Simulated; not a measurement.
# Timings for CHFSn: r²SCAN, CCSD(T) and more

CHFSn (SMILES F[CH]=[Sn]) has 4 atoms, and is taken here as neutral and with spin multiplicity 1. A run at the CCSD(T)/def2-TZVPP level (126 basis functions) took 36 s, on 1 thread of an AMD EPYC 7R43 (Zen 3). Every run below took under a minute.

Neighbour distances: Sn–C 2.05 Å, C–F 1.34 Å, C–H 1.11 Å. Single points, run with an electronic-structure code. Settings: core potential. Each run used 1 thread of an AMD EPYC 7R43 (Zen 3).
- PBE0 (def2-TZVPD, 142 functions; also forces): 4.8 s; energy −352.69088 hartree, HOMO–LUMO gap 2.46 eV, dipole 1.85 D
- CCSD(T) (def2-TZVPP, 126 functions; 6 frozen orbitals): 36 s; energy −351.95159 hartree, correlation energy −0.74626 hartree

No ratio is drawn from the two times, since the runs differ in settings.

Another geometry was used too. Neighbour distances: Sn–C 2.05 Å, C–F 1.37 Å, C–H 1.10 Å. Single point, computed with an electronic-structure code. Settings: def2-SVP (59 functions); no search from other starts; core potential. r²SCAN-D4 took 2.4 s on 1 thread of an AMD EPYC 7R43 (Zen 3). Result: energy −352.66390 hartree.

The CCSD(T)/def2-TZVPP run was launched with `dft run input.yaml --threads 1 --pin off --max-ram 2610MiB --events-out events.jsonl --progress --plain --runs-dir runs`.

Times are wall-clock times, each measured once on a host shared with other jobs, which makes it rough. The program was a development build of December 2026, and later builds may differ in speed. Unless noted, its times include a search for a lower state from other starts. Results belong to these settings; their convergence is not shown here.
